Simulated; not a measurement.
C3H9GeNO: results and run times by method

C3H9GeNO (SMILES NC1OC[CH]1[GeH3]) has 15 atoms, and is taken here as neutral and with spin multiplicity 1. A run at the CCSD(T)/def2-SVP level (147 basis functions) finished in 80 s, on 2 threads of an Arm Neoverse V2. Every run below took under five minutes.

Neighbour distances include: Ge–C 1.98 Å, C–O 1.43 to 1.45 Å, C–N 1.42 Å, C–C 1.54 to 1.55 Å. Single points, computed with an electronic-structure code. Hardware for each run: 2 threads of an Arm Neoverse V2.

Method   Basis                       Energy (hartree)  Correlation energy (hartree)  Wall time  Notes
MP2      def2-TZVPP (329 functions)  −2324.78743       −1.21814                      18 s       14 frozen orbitals
CCSD(T)  def2-SVP (147 functions)    −2324.10858       −1.08751                      80 s       14 frozen orbitals

No cost ratio is given, since the runs differ in settings.

Another geometry was used too. Neighbour distances include: Ge–C 1.97 Å, C–O 1.42 to 1.45 Å, C–N 1.42 Å, C–C 1.53 Å. Single point, computed with an electronic-structure code. Settings: def2-SVP (147 functions); no search from other starts. r²SCAN-D4 took 4.2 s on 2 threads of an Arm Neoverse V2. Result: energy −2326.07141 hartree, HOMO–LUMO gap 6.49 eV.

The CCSD(T)/def2-SVP run was launched with:
    dft run input.yaml --threads 2 --pin off --max-ram 5220MiB --events-out events.jsonl --progress --plain --runs-dir runs

Times are wall-clock times, each measured once on a host shared with other jobs, which makes it rough. The times of the program are those of a development build of December 2026. Unless noted, its times include a search for a lower state from other starts. The results hold for the settings shown, and need not be converged.
